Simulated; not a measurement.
# AlH4O2F: results and run times by method

AlH4O2F has 8 atoms, and is taken here as neutral and with spin multiplicity 1. A geometry optimisation at the PBE0-D4/def2-SVP level (80 basis functions) took 78 s, on 1 thread of an Arm Neoverse V1.

Neighbour distances at the start: Al–F 1.69 Å, Al–O 1.69 Å, Al–H 1.56 Å, O–H 0.96 to 0.98 Å. No bond of normal length joins AlH2OF and H2O, which come within 2.12 Å. Geometry optimisation, computed with an electronic-structure code. Settings: def2-SVP (80 functions). PBE0-D4 took 78 s on 1 thread of an Arm Neoverse V1. Result: energy −494.63839 hartree, dipole 2.99 D.

Neighbour distances at the start: Al–F 1.69 Å, Al–O 1.71 Å, Al–H 1.58 Å, O–H 0.97 to 0.99 Å. No bond of normal length joins AlH2OF and H2O, which come within 2.12 Å. Geometry optimisation, computed with an electronic-structure code. Settings: def2-SVP (80 functions). BLYP took 20 s on 1 thread of an Arm Neoverse V2. Result: energy −494.95932 hartree, dipole 3.88 D.

The PBE0-D4 run was launched with `dft run input.yaml --threads 1 --pin off --max-ram 2048MiB --backend cpu --events-out ev --progress --plain --runs-dir out`.

Each time is the wall time of a single run on a shared host, where other jobs can slow it. The program was a development build of December 2026, and later builds may differ in speed. Unless noted, its times include a search for a lower state from other starts. Results belong to these settings; their convergence is not shown here.
